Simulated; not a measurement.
# Timings for ScHf7HO16: PBE, HSE06 and more

The system is a supercell of composition ScHf7HO16 with a charge of +1 per cell. A run at the HSE06 level (25 atoms, 1×1×1 shifted k mesh) needed 55 s, on one NVIDIA H100 GPU and 2 threads of an AMD EPYC 7R13 (Zen 3), building on an earlier run. Every run below took under a minute.

Cell: 25 atoms, edges of 7.471, 6.784 and 7.336 Å, angles of 63.8°, 65.7° and 61.7°, 11.36 Å³ per atom. Single points with forces, computed with an electronic-structure code. Settings: a 1×1×1 shifted k mesh; spin-polarised; total moment held. Each one ran with one NVIDIA H100 GPU and 2 threads of an AMD EPYC 7R13 (Zen 3).
- PBE (plane waves to 550 eV with PAW (an earlier set)): 14 s; gap 0.32 eV, largest force 0.032 eV/Å, net moment 1.00 μB
- r²SCAN (plane waves to 500 eV with PAW (an earlier set)): 9.5 s; gap 0.38 eV, largest force 0.417 eV/Å, net moment 1.00 μB
- HSE06 (plane waves to 420 eV with PAW (an earlier set); started from an earlier run; also populations, field gradients and analysis of states): 55 s; gap 1.03 eV, largest force 0.557 eV/Å, net moment 1.00 μB

No ratio to PBE is drawn for r²SCAN or HSE06, since the runs differ in settings. At one k point in this cell, the results of HSE06 may be off.

Times are wall-clock times, each measured once on a host shared with other jobs, which makes it rough. Other jobs may have used the GPU too. The times of the program are those of a development build of December 2026. With spin, its times can include a search for a lower state. Gaps lie between the cell's highest filled and lowest empty level on the k mesh. The 1×1×1 mesh is coarse, and a denser one would cost more. The results hold for the settings shown, and need not be converged.
